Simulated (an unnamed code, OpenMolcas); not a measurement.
# Timings for AlBH3F: BLYP, CCSD(T) and more

AlBH3F (SMILES F[BH][AlH2]) has 6 atoms, and is taken here as neutral and with spin multiplicity 1. A run at the CCSD(T)/def2-TZVPP level (146 basis functions) took 10 s in the unnamed code, on 2 threads of an Arm Neoverse V1.

Neighbour distances: Al–B 2.16 Å, B–F 1.33 Å, Al–H 1.59 Å, B–H 1.21 Å. Single points, run with the unnamed code. Each run used 2 threads of an Arm Neoverse V1.

| Method | Basis | Energy (hartree) | Correlation energy (hartree) | HOMO–LUMO gap (eV) | Dipole (D) | Wall time | Notes |
| --- | --- | --- | --- | --- | --- | --- | --- |
| BLYP-D4 | def2-TZVPP (146 functions) | −368.96987 | – | 3.46 | – | 1.1 s |  |
| revPBE-D4 | def2-TZVPP (146 functions) | −368.89403 | – | 3.51 | – | 1.1 s |  |
| B97M-V | def2-TZVPP (146 functions) | −368.90108 | – | 3.83 | – | 4.5 s |  |
| r²SCAN-D4 | def2-TZVPP (146 functions) | −368.89066 | – | 4.00 | 0.46 | 2.4 s | also forces |
| CAM-B3LYP-D4 | def2-TZVPP (146 functions) | −368.95077 | – | 7.74 | – | 1.6 s |  |
| HSE06-D4 | def2-TZVPP (146 functions) | −368.71987 | – | 4.69 | – | 1.5 s |  |
| PBE0-D4 | def2-TZVPP (146 functions) | −368.73233 | – | 5.46 | – | 1.3 s |  |
| PBE-QIDH | def2-TZVPP (146 functions) | −368.62537 | – | – | – | 2.2 s | 7 frozen orbitals |
| MP2 | cc-pVTZ (136 functions) | −368.27983 | −0.42743 | – | – | 3.3 s | 7 frozen orbitals |
| RPA@PBE | def2-TZVPP (146 functions) | −368.55276 | −0.73530 | – | – | 2.1 s | 7 frozen orbitals |
| CCSD(T) | def2-TZVPP (146 functions) | −368.32418 | −0.46829 | – | – | 10 s | 7 frozen orbitals |

At the same numerical settings on the same kind of machine, PBE-QIDH/def2-TZVPP took about 2.0 times as long as BLYP-D4/def2-TZVPP, RPA@PBE/def2-TZVPP about 1.9 times and CCSD(T)/def2-TZVPP about 9.1 times. No ratio to BLYP-D4/def2-TZVPP is drawn for r²SCAN-D4/def2-TZVPP or MP2/cc-pVTZ, since the runs differ in settings.

Another geometry was used too. Neighbour distances: Al–B 2.09 Å, B–F 1.34 Å, Al–H 1.55 to 1.56 Å, B–H 1.18 Å. Single points, computed with OpenMolcas 26.06. Hardware for each run: 1 thread of an Arm Neoverse V2.

| Method | Basis | Energy (hartree) | Correlation energy (hartree) | HOMO–LUMO gap (eV) | Dipole (D) | Notes |
| --- | --- | --- | --- | --- | --- | --- |
| r²SCAN | def2-SVP (61 functions) | −368.63372 | – | 3.15 | 0.92 | also forces |
| HF | def2-SVP (61 functions) | −367.59609 | – | 10.93 | 1.29 | also forces |
| PBE0 | def2-SVP (61 functions) | −368.47612 | – | 4.80 | 0.95 | also forces |
| B2PLYP | def2-SVP (61 functions) | −368.49876 | – | – | – | 7 frozen orbitals |
| MP2 | 6-31G (37 functions) | −367.89936 | −0.20801 | – | – | 7 frozen orbitals; also forces |
| CCSD | def2-SVP (61 functions) | −367.95945 | −0.36337 | – | – | 7 frozen orbitals |

The CCSD(T)/def2-TZVPP run was launched with `dft run in.yaml --threads 2 --pin off --events-out ev --progress --plain --max-ram 4352MiB`.

Each time is the wall time of a single run on a shared host, where other jobs can slow it. The times of the unnamed code are those of a development build of December 2026. Unless noted, its times include a search for a lower state from other starts. Results belong to these settings; their convergence is not shown here.
